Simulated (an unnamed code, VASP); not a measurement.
# Cs2MnF5: PBE and r²SCAN

The system is a crystal of composition Cs2MnF5. A run at the r²SCAN-D4 level (8 atoms, 4×4×6 k mesh) finished in 11 min in VASP, with 1 MPI rank on an Intel Xeon 6975P-C (Granite Rapids).

Starting cell: 8 atoms, space group P4/mmm, edges of 6.344, 6.344 and 4.269 Å, angles of 90°, 21.47 Å³ per atom. Relaxation of cell and atoms, computed with the unnamed code. Further output: populations. Settings: plane waves to 420 eV with PAW; a 6×6×8 k mesh; spin-polarised; PBE. Result: relaxed volume 22.82 Å³/atom, gap 0.46 eV, net moment 4.00 μB.

Another cell: 8 atoms, space group P4/mmm, edges of 5.889, 5.889 and 3.963 Å, angles of 90°, 17.18 Å³ per atom. Single point with forces, stress and populations, computed with VASP 6.6.1. Settings: plane waves to 550 eV with PAW (Cs_sv_GW, F_GW, Mn_GW); a 4×4×6 k mesh; spin-polarised. r²SCAN-D4 took 11 min with 1 MPI rank on an Intel Xeon 6975P-C (Granite Rapids). Result: gap 0.77 eV, largest force 3.551 eV/Å, net moment 4.00 μB.

The forces show that the atoms are well away from equilibrium.

The r²SCAN-D4 run was launched with `mpirun -np 1 vasp_std > vasp.out`.

Times are wall-clock times, each measured once on a shared host, where other jobs can slow it. Gaps are read on the k mesh, which can miss the band edges. Results belong to these settings; their convergence is not shown here.
